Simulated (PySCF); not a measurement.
# How long does PBE0 take for C6H10OS?

C6H10OS (SMILES C=CCC(=C)S(C)=O) has 18 atoms, and is taken here as neutral and with spin multiplicity 1. An NMR calculation at the PBE0/pcSseg-1 level (193 basis functions) finished in 36 s in PySCF, on 1 thread of an Arm Neoverse V2.

Neighbour distances: S–O 1.46 Å, C–S 1.84 to 1.85 Å, C–C 1.32 to 1.50 Å, C–H 1.08 to 1.09 Å. NMR calculations with field gradients, computed with PySCF 2.14.0 (with in-house routines). Settings: density fitting. Hardware for each run: 1 thread of an Arm Neoverse V2.

| Method | Basis | Mean C shielding (ppm) | Mean H shielding (ppm) | HOMO–LUMO gap (eV) | Wall time | Notes |
| --- | --- | --- | --- | --- | --- | --- |
| B97-D | ANO-RCC-VDZP (166 functions) | 82.8 | 27.62 | 3.92 | 2.2 min | also a triplet excitation |
| PBE0 | pcSseg-1 (193 functions) | 77.0 | 27.43 | 5.98 | 36 s |  |

No cost ratio is given, since the runs differ in settings.

Each time is the wall time of a single run on a host shared with other jobs, which makes it rough. The results hold for the settings shown, and need not be converged.
